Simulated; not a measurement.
C2H7AlClN: results and run times by method

C2H7AlClN has 12 atoms, and is taken here as neutral and with spin multiplicity 1. A run at the CCSD(T)/def2-TZVPP level (275 basis functions) needed 2.1 min, on 8 threads of an Arm Neoverse V1. Every run below took under five minutes.

Neighbour distances include: Al–Cl 2.10 Å, Al–N 1.93 Å, Al–C 1.85 Å, C–N 1.46 Å. The geometry comes from a search for a transition state. Single points, computed with an electronic-structure code. Hardware for each run: 8 threads of an Arm Neoverse V1.

Method     Basis                       Energy (hartree)  Correlation energy (hartree)  HOMO–LUMO gap (eV)  Wall time  Notes
BLYP-D4    def2-TZVPP (275 functions)  −837.84122        –                             –                   1.8 s
PBE-D4     def2-TZVPP (275 functions)  −837.39363        –                             –                   1.6 s
B97M-V     def2-TZVPP (275 functions)  −837.70063        –                             –                   7.0 s
r²SCAN-D4  def2-TZVPP (275 functions)  −837.75401        –                             –                   3.3 s
HF         STO-3G (40 functions)       −826.18361        –                             –                   0.10 s
B3LYP-D4   def2-TZVPP (275 functions)  −837.94513        –                             –                   2.1 s
PBE0-D4    def2-TZVPP (275 functions)  −837.46533        –                             4.44                2.4 s
ωB97M-V    def2-TZVPP (275 functions)  −837.77445        –                             –                   7.0 s
B2PLYP     def2-TZVPP (275 functions)  −837.51749        –                             –                   4.4 s      13 frozen orbitals
MP2        def2-QZVPP (521 functions)  −836.67965        −0.92012                      –                   18 s       13 frozen orbitals
RPA@PBE    def2-TZVPP (275 functions)  −837.09492        −1.41741                      –                   4.5 s      13 frozen orbitals
CCSD(T)    def2-TZVPP (275 functions)  −836.67608        −0.94271                      –                   2.1 min    13 frozen orbitals

With matching settings and hardware, B2PLYP/def2-TZVPP took about 2.6 times as long as PBE-D4/def2-TZVPP, RPA@PBE/def2-TZVPP about 2.7 times and CCSD(T)/def2-TZVPP about 75 times. No ratio to PBE-D4/def2-TZVPP is drawn for MP2/def2-QZVPP, since the runs differ in settings.

The CCSD(T)/def2-TZVPP run was launched with:
    dft run in.yaml --threads 8 --pin off --events-out ev --progress --plain --max-ram 19148MiB

Each time is the wall time of a single run on a shared host, where other jobs can slow it. The program was a development build of December 2026, and later builds may differ in speed. Unless noted, its times include a search for a lower state from other starts. Results belong to these settings; their convergence is not shown here.
